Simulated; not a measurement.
# C6H5ClN2: results and run times by method

C6H5ClN2 (SMILES C=Cc1ncncc1Cl) has 14 atoms, and is taken here as neutral and with spin multiplicity 1. A run at the CCSD(T)/def2-SVP level (155 basis functions) needed 39 s, on 4 threads of an Arm Neoverse V2. Every run below took under a minute.

Neighbour distances: C–Cl 1.74 Å, C–N 1.33 to 1.35 Å, C–C 1.34 to 1.47 Å, C–H 1.09 to 1.10 Å. Single points, computed with an electronic-structure code. Hardware for each run: 4 threads of an Arm Neoverse V2.

| Method | Basis | Energy (hartree) | Correlation energy (hartree) | Wall time | Notes |
| --- | --- | --- | --- | --- | --- |
| MP2 | def2-TZVPP (360 functions) | −800.13818 | −1.51499 | 11 s | 13 frozen orbitals |
| CCSD(T) | def2-SVP (155 functions) | −799.41367 | −1.32764 | 39 s | 13 frozen orbitals |

No ratio is drawn from the two times, since the runs differ in settings.

Another geometry was used too. Neighbour distances: C–Cl 1.72 Å, C–N 1.31 to 1.34 Å, C–C 1.33 to 1.46 Å, C–H 1.08 Å. Single point, computed with an electronic-structure code. Settings: def2-SVP (155 functions); no search from other starts. r²SCAN-D4 took 1.9 s on 4 threads of an Arm Neoverse V2. Result: energy −800.70082 hartree.

The CCSD(T)/def2-SVP run was launched with `dft run input.yaml --threads 4 --pin off --max-ram 7830MiB --events-out events.jsonl --progress --plain --runs-dir runs`.

Each time is the wall time of a single run on a shared host, where other jobs can slow it. The times of the program are those of a development build of December 2026. Unless noted, its times include a search for a lower state from other starts. The results hold for the settings shown, and need not be converged.
